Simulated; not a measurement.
# The cost of calculations on C3H7BF2O2

C3H7BF2O2 (SMILES CB(F)OCOCF) has 15 atoms, and is taken here as neutral and with spin multiplicity 1. A run at the CCSD(T)/def2-SVP level (147 basis functions) took 54 s, on 4 threads of an Arm Neoverse V1. Every run below took under a minute.

Neighbour distances include: C–F 1.38 Å, C–O 1.38 to 1.41 Å, B–F 1.34 Å, B–O 1.36 Å. Single points, computed with an electronic-structure code. Each one ran with 4 threads of an Arm Neoverse V1.
- MP2 (def2-TZVPP, 346 functions; 8 frozen orbitals): 9.9 s; energy −492.86593 hartree, correlation energy −1.56894 hartree
- CCSD(T) (def2-SVP, 147 functions; 8 frozen orbitals): 54 s; energy −492.01887 hartree, correlation energy −1.31198 hartree

No cost ratio is given, since the runs differ in settings.

Another geometry was used too. Neighbour distances include: C–F 1.38 Å, C–O 1.37 to 1.41 Å, B–F 1.34 Å, B–O 1.34 Å. Single point, run with an electronic-structure code. Settings: def2-SVP (147 functions); no search from other starts. r²SCAN-D4 took 1.8 s on 4 threads of an Arm Neoverse V1. Result: energy −493.00471 hartree.

The CCSD(T)/def2-SVP run was launched with `dft run input.yaml --threads 4 --pin off --max-ram 7830MiB --events-out events.jsonl --progress --plain --runs-dir runs`.

Each time is the wall time of a single run on a shared host, where other jobs can slow it. The times of the program are those of a development build of December 2026. Unless noted, its times include a search for a lower state from other starts. The results hold for the settings shown, and need not be converged.
